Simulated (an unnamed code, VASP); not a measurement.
# The cost of calculations on K2SrH4

The system is a crystal of composition K2SrH4. A relaxation of cell and atoms at the r²SCAN+rVV10 level (7 atoms, 4×4×6 k mesh) finished in 21 s in the unnamed code, on 4 threads of an Arm Neoverse V1.

Starting cell: 7 atoms, space group P4/mmm, edges of 7.080, 7.080 and 3.773 Å, angles of 90°, 27.02 Å³ per atom. Relaxation of cell and atoms, run with the unnamed code. Settings: plane waves to 500 eV with PAW; a 4×4×6 k mesh; no spin polarisation. r²SCAN+rVV10 took 21 s on 4 threads of an Arm Neoverse V1. Result: relaxed volume 27.04 Å³/atom, gap 1.53 eV.

The cell is the same as at the start above. Single point with forces and stress, computed with VASP 6.6.1. Settings: plane waves to 500 eV with PAW (H, K_sv, Sr_sv); a 4×4×6 k mesh; no spin polarisation; PBEsol. Result: gap 1.12 eV, pressure 0.0 GPa, largest force 0.007 eV/Å.

The r²SCAN+rVV10 run was launched with `dft run input.yaml --threads 4 --pin off --max-ram 4608MiB --backend cpu --events-out ev --progress --plain --runs-dir out`.

Times are wall-clock times, each measured once on a shared host, where other jobs can slow it. The unnamed code was a development build of December 2026, and later builds may differ in speed. Gaps are read on the k mesh, which can miss the band edges. Results belong to these settings; their convergence is not shown here.
